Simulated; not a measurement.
The cost of calculations on C4H10O

C4H10O (SMILES CCC(C)O) has 15 atoms, and is taken here as neutral and with spin multiplicity 3, which need not be its ground state. A run at the CCSD(T)/cc-pVDZ level (120 basis functions) needed 3.9 min, on 1 thread of an Intel Xeon 6975P-C (Granite Rapids).

Neighbour distances: C–O 1.42 Å, C–C 1.51 to 1.52 Å, O–H 0.96 Å, C–H 1.09 to 1.10 Å. Single points, computed with an electronic-structure code. Settings: cc-pVDZ (120 functions); unrestricted. Each run used 1 thread of an Intel Xeon 6975P-C (Granite Rapids).

Method   Energy (hartree)  Correlation energy (hartree)  Wall time  Notes
PBE      −233.11140        –                             16 s
SVWN5    −231.36714        –                             11 s
r²SCAN   −233.27927        –                             23 s
HF       −231.91649        –                             6.3 s
B3LYP    −233.41403        –                             19 s
PBE0     −233.13794        –                             19 s
ωB97X    −233.33598        –                             65 s
MP2      −232.64943        −0.73294                      6.3 s      5 frozen orbitals
CCSD(T)  −232.74804        −0.83155                      3.9 min    5 frozen orbitals

No ratio to PBE is drawn for the higher levels, because of different settings or searches for a lower state. MP2 gives 88 % of the correlation energy of CCSD(T).

The CCSD(T) run was launched with:
    dft run molecule.yaml --threads 1 --pin off --max-ram 3480MiB --events-out events.jsonl --progress --plain --runs-dir runs

Each time is the wall time of a single run on a shared host, where other jobs can slow it. The times of the program are those of a development build of December 2026. Unless noted, its times include a search for a lower state from other starts. Results belong to these settings; their convergence is not shown here.
